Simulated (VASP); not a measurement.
# How long does r²SCANh take for W17SiS35?

The system is a supercell of composition W17SiS35 with a charge of +2 per cell. A run at the r²SCANh level (53 atoms, 1×1×1 k mesh) needed 15 min in VASP, on one NVIDIA H100 GPU and 4 MPI ranks on an AMD EPYC 7R13 (Zen 3).

Cell: 53 atoms, edges of 9.381, 9.381 and 12.165 Å, angles of 90°, 90° and 120°, 17.49 Å³ per atom. Single points with forces and stress, run with VASP 6.6.1. Settings: a 1×1×1 k mesh; no spin polarisation.
- PBE (plane waves to 400 eV with PAW (S, Si, W_sv); also fields on a grid): 5.6 min with 1 MPI rank on an Intel Xeon; largest force 0.024 eV/Å
- r²SCANh (plane waves to 440 eV with PAW (S, Si, W_sv); PRECFOCK = Fast): 15 min on one NVIDIA H100 GPU and 4 MPI ranks on an AMD EPYC 7R13 (Zen 3); largest force 0.491 eV/Å

No ratio is drawn from the two times, since the runs differ in hardware and settings. The time of r²SCANh includes a first step with PBE, which took 2.6 min. A busy host probably lengthened the run of r²SCANh.

Each step of the r²SCANh run was launched with `mpirun -np 4 vasp_gam > vasp.out`.

Times are wall-clock times, each measured once on a shared host, where other jobs can slow it. Other jobs may have used the GPU too. The 1×1×1 mesh is coarse, and a denser one would cost more. The results hold for the settings shown, and need not be converged.
